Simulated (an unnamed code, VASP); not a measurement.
# The cost of calculations on Ga8As8

The system is a slab of composition Ga8As8. A run at the HSE06 level (16 atoms, 3×4×1 k mesh) took 17 s in the unnamed code, on one NVIDIA GB200 GPU and 8 threads of an Arm Neoverse V2.

Cell: 16 atoms, edges of 6.570, 3.989 and 24.515 Å, angles of 90°. Single points with forces, populations and analysis of states, run with the unnamed code. Settings: a 3×4×1 k mesh; no spin polarisation. Each run used one NVIDIA GB200 GPU and 8 threads of an Arm Neoverse V2.
- r²SCAN (plane waves to 500 eV with PAW): 2.5 s; gap 1.28 eV, largest force 0.154 eV/Å
- HSE06 (plane waves to 420 eV with PAW): 17 s; gap 1.66 eV, largest force 0.107 eV/Å

No ratio is drawn from the two times, since the runs differ in settings.

The cell is the same as above. Single points with forces, stress and fields on a grid, computed with VASP 6.6.1. Settings: no spin polarisation. Each run used 1 MPI rank on an AMD EPYC (Zen 5).
- PBEsol (plane waves to 400 eV with PAW (As, Ga_d); 4×6×1 mesh): gap 0.85 eV, largest force 0.025 eV/Å
- r²SCAN (plane waves to 440 eV with PAW (As, Ga_d); 3×4×1 mesh): gap 1.27 eV, largest force 0.132 eV/Å

Another structure of this composition, at the start: 16 atoms, edges of 6.578, 6.920 and 19.993 Å, angles of 90°. Relaxation of the atoms, computed with the unnamed code. Settings: plane waves to 500 eV with PAW (an earlier set); a 4×4×1 k mesh; no spin polarisation. r²SCAN took 84 s on one NVIDIA H100 GPU and 2 threads of an AMD EPYC 7R13 (Zen 3). Result: gap 1.90 eV.

The HSE06 run was launched with `dft run in.yaml --threads 8 --pin off --max-ram 118750MiB --runs-dir r --events-out ev --progress --plain --backend cuda --devices 0, --max-vram 170GiB`.

Each time is the wall time of a single run on a shared host, where other jobs can slow it. Other jobs may have used the GPU too. The unnamed code was a development build of December 2026, and later builds may differ in speed. Gaps lie between the cell's highest filled and lowest empty level on the k mesh. Results belong to these settings; their convergence is not shown here.
